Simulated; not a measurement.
# Timings for C2H4SSi: PBE, CCSD(T) and more

C2H4SSi has 8 atoms, and is taken here as neutral and with spin multiplicity 1. A run at the CCSD(T)/def2-TZVPP level (202 basis functions) took 57 s, on 2 threads of an Arm Neoverse V1. Every run below took under a minute.

Neighbour distances: Si–S 1.94 Å, C–C 1.33 Å, C–H 1.08 Å. No bond of normal length joins SiS and C2H4, which come within 3.32 Å. Single points, computed with an electronic-structure code. Settings: def2-TZVPP (202 functions). Each one ran with 2 threads of an Arm Neoverse V1.

| Method | Energy (hartree) | Correlation energy (hartree) | HOMO–LUMO gap (eV) | Wall time | Notes |
| --- | --- | --- | --- | --- | --- |
| PBE-D4 | −765.90986 | – | – | 2.2 s |  |
| r²SCAN-D4 | −766.22411 | – | – | 4.5 s |  |
| B3LYP-D4 | −766.38668 | – | – | 2.6 s |  |
| PBE0-D4 | −765.97250 | – | 5.26 | 3.2 s |  |
| ωB97M-V | −766.25272 | – | – | 9.5 s |  |
| CCSD(T) | −765.23797 | −0.67746 | – | 57 s | 12 frozen orbitals |

At the same numerical settings on the same kind of machine, r²SCAN-D4 took about 2.0 times as long as PBE-D4, ωB97M-V about 4.3 times and CCSD(T) about 26 times.

The CCSD(T) run was launched with `dft run in.yaml --threads 2 --pin off --events-out ev --progress --plain --max-ram 4352MiB`.

Each time is the wall time of a single run on a shared host, where other jobs can slow it. The times of the program are those of a development build of December 2026. Unless noted, its times include a search for a lower state from other starts. Results belong to these settings; their convergence is not shown here.
